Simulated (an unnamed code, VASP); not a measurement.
TiPbI6 at 2 levels of theory: results, times and hardware

The system is a crystal of composition TiPbI6. A relaxation of cell and atoms at the r²SCAN+rVV10 level (8 atoms, 4×4×4 k mesh) finished in 2.8 h in VASP, with 1 MPI rank on an AMD EPYC (Zen 5).

Starting cell: 8 atoms, space group P4/mmm, edges of 5.185, 5.185 and 8.959 Å, angles of 90°, 30.11 Å³ per atom. Relaxation of cell and atoms, run with VASP 6.6.1. Settings: plane waves to 550 eV with PAW (I, Pb_d, Ti_sv); a 4×4×4 k mesh; no spin polarisation. r²SCAN+rVV10 took 2.8 h with 1 MPI rank on an AMD EPYC (Zen 5). Result: relaxed volume 31.83 Å³/atom, no gap.

The time of r²SCAN+rVV10 includes a first relaxation with PBE, which took 25 min.

Starting cell: 8 atoms, space group P4/mmm, edges of 5.458, 5.458 and 12.153 Å, angles of 90°, 45.26 Å³ per atom. Relaxation of cell and atoms, run with the unnamed code. Settings: plane waves to 420 eV with PAW; a 4×4×2 k mesh; no spin polarisation. PBEsol result: relaxed volume 30.11 Å³/atom, no gap.

Each step of the r²SCAN+rVV10 run was launched with:
    mpirun -np 1 vasp_std > vasp.out

Each time is the wall time of a single run on a shared host, where other jobs can slow it. Results belong to these settings; their convergence is not shown here.
